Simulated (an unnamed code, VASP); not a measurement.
# How long does HSE06 take for ScAl3?

The system is a crystal of composition ScAl3. A run at the HSE06 level (4 atoms, 4×4×4 k mesh) needed 71 s in the unnamed code, on 2 threads of an Intel Xeon Platinum 8488C (Sapphire Rapids).

Cell: 4 atoms, space group Pm-3m, edges of 4.088 Å, angles of 90°, 17.08 Å³ per atom. Single points with forces and stress, run with the unnamed code. Settings: a 4×4×4 k mesh; no spin polarisation.

| Method | Basis | Gap (eV) | Pressure (GPa) | Wall time | Hardware | Notes |
| --- | --- | --- | --- | --- | --- | --- |
| PBE | PAW, 420 eV | none | 1.3 | 1.1 s | 4 threads, AMD EPYC (Zen 3) |  |
| r²SCAN | PAW, 500 eV | none | −0.2 | 3.4 s | 2 threads, AMD EPYC 7R43 (Zen 3) |  |
| HF | PAW, 420 eV | none | 7.0 | 20 s | 2 threads, Arm Neoverse V1 | also fields on a grid |
| HSE06 | PAW, 420 eV | none | 0.4 | 71 s | 2 threads, Intel Xeon Platinum 8488C (Sapphire Rapids) | also bands on a path |
| PBE0 | PAW, 420 eV | none | −0.2 | 19 s | 2 threads, AMD EPYC 7R43 (Zen 3) |  |
| PBEsol0 | PAW, 420 eV | none | −1.8 | 15 s | 2 threads, AMD EPYC 7R43 (Zen 3) |  |

No ratio to PBE is drawn for the higher levels, since the runs differ in hardware and settings.

The starting cell is the same as above. Relaxations of cell and atoms, computed with VASP 6.6.1. Settings: plane waves to 600 eV with PAW (Al, Sc_sv); a 10×10×10 k mesh; no spin polarisation. Hardware for each run: 1 MPI rank on an Intel Xeon 6975P-C (Granite Rapids).

| Method | Relaxed volume (Å³/atom) | Gap (eV) |
| --- | --- | --- |
| PBE | 17.30 | none |
| r²SCAN | 17.05 | none |

The cell relaxes to 17.05 Å³ per atom with r²SCAN, against 17.30 with PBE.

The HSE06 run was launched with `dft run input.yaml --threads 2 --pin off --max-ram 5632MiB --backend cpu --events-out ev --progress --plain --runs-dir out`.

Times are wall-clock times, each measured once on a host shared with other jobs, which makes it rough. The times of the unnamed code are those of a development build of December 2026. Results belong to these settings; their convergence is not shown here.
